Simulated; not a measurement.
# Timings for Si17AsO36: PBE and r²SCAN

The system is a supercell of composition Si17AsO36. A run at the r²SCAN level (54 atoms, 3×3×2 k mesh) took 4.7 min, on 4 threads of an Intel Xeon Platinum 8488C (Sapphire Rapids).

Starting cell: 54 atoms, edges of 8.515, 8.515 and 10.817 Å, angles of 90°, 90° and 120°, 12.58 Å³ per atom. Relaxation of the atoms, computed with an electronic-structure code. Further output: populations and field gradients. Settings: plane waves to 420 eV with PAW; a 3×3×2 k mesh; spin-polarised. PBE took 12 min on 4 threads of an Intel Xeon Platinum 8488C (Sapphire Rapids). Result: gap 0.85 eV, net moment 1.00 μB.

Cell: 54 atoms, edges of 8.515, 8.515 and 10.817 Å, angles of 90°, 90° and 120°, 12.58 Å³ per atom. Its atoms' positions may differ from those above. Single point with forces, stress, populations, fields on a grid and field gradients, computed with an electronic-structure code. Settings: plane waves to 500 eV with PAW; a 3×3×2 k mesh; spin-polarised. r²SCAN took 4.7 min on 4 threads of an Intel Xeon Platinum 8488C (Sapphire Rapids). Result: gap 1.52 eV, pressure −3.1 GPa, largest force 0.454 eV/Å, net moment 1.00 μB.

The r²SCAN run was launched with `dft run input.yaml --threads 4 --pin off --max-ram 10240MiB --backend cpu --events-out ev --progress --plain --runs-dir out`.

Each time is the wall time of a single run on a host shared with other jobs, which makes it rough. The program was a development build of December 2026, and later builds may differ in speed. With spin, its times can include a search for a lower state. Gaps lie between the cell's highest filled and lowest empty level on the k mesh. Results belong to these settings; their convergence is not shown here.
